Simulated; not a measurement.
# GaAlSiH3Cl: results and run times by method

GaAlSiH3Cl has 7 atoms, and is taken here as neutral and with spin multiplicity 1. A run at the r²SCAN-D4/def2-SVP level (101 basis functions) finished in 5.1 s, on 1 thread of an Intel Xeon at 2.5 GHz (Skylake/Cascade Lake). Every run below took under ten seconds.

Neighbour distances include: Ga–Si 2.71 Å, Ga–Al 3.00 Å, Al–Cl 2.03 Å, Al–Si 2.42 Å. Single points, run with an electronic-structure code. Each one ran with 1 thread of an Intel Xeon at 2.5 GHz (Skylake/Cascade Lake).
- r²SCAN-D4 (def2-SVP, 101 functions; no search from other starts): 5.1 s; energy −2918.11733 hartree, HOMO–LUMO gap 0.93 eV
- HF (STO-3G, 48 functions): 6.6 s; energy −2881.70363 hartree

No ratio is drawn from the two times, since the runs differ in settings.

The r²SCAN-D4/def2-SVP run was launched with `dft run input.yaml --threads 1 --pin off --max-ram 2610MiB --events-out events.jsonl --progress --plain --runs-dir runs`.

Each time is the wall time of a single run on a host shared with other jobs, which makes it rough. The program was a development build of December 2026, and later builds may differ in speed. Unless noted, its times include a search for a lower state from other starts. Results belong to these settings; their convergence is not shown here.
